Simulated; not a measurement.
# The cost of calculations on Al31As32

The system is a supercell of composition Al31As32 with a charge of −1 per cell. A run at the HSE06 level (63 atoms, 1×1×1 shifted k mesh) took 98 s, on one NVIDIA H100 GPU and 4 threads of an AMD EPYC 7R13 (Zen 3).

Cell: 63 atoms, edges of 11.348 Å, angles of 90°, 23.20 Å³ per atom. Single point with forces, populations and analysis of states, computed with an electronic-structure code. Settings: plane waves to 420 eV with PAW; a 1×1×1 shifted k mesh; no spin polarisation; symmetry off. HSE06 took 98 s on one NVIDIA H100 GPU and 4 threads of an AMD EPYC 7R13 (Zen 3). Result: largest force 0.285 eV/Å.

At one k point in this cell, the results of HSE06 may be off.

Starting cell: 63 atoms, edges of 11.348 Å, angles of 90°, 23.20 Å³ per atom. Its atoms' positions may differ from those above. Relaxation of the atoms, computed with an electronic-structure code. Further output: populations. Settings: plane waves to 420 eV with PAW; a 1×1×1 shifted k mesh; no spin polarisation; symmetry off. PBEsol took 17 s on one NVIDIA H100 GPU and 4 threads of an AMD EPYC 7R13 (Zen 3). Result: no gap.

The HSE06 run was launched with `dft run in.yaml --threads 4 --pin off --max-ram 61750MiB --runs-dir r --events-out ev --progress --plain --backend cuda --devices 0, --max-vram 37GiB`.

Each time is the wall time of a single run on a shared host, where other jobs can slow it. Other jobs may have used the GPU too. The program was a development build of December 2026, and later builds may differ in speed. The 1×1×1 mesh is coarse, and a denser one would cost more. Results belong to these settings; their convergence is not shown here.
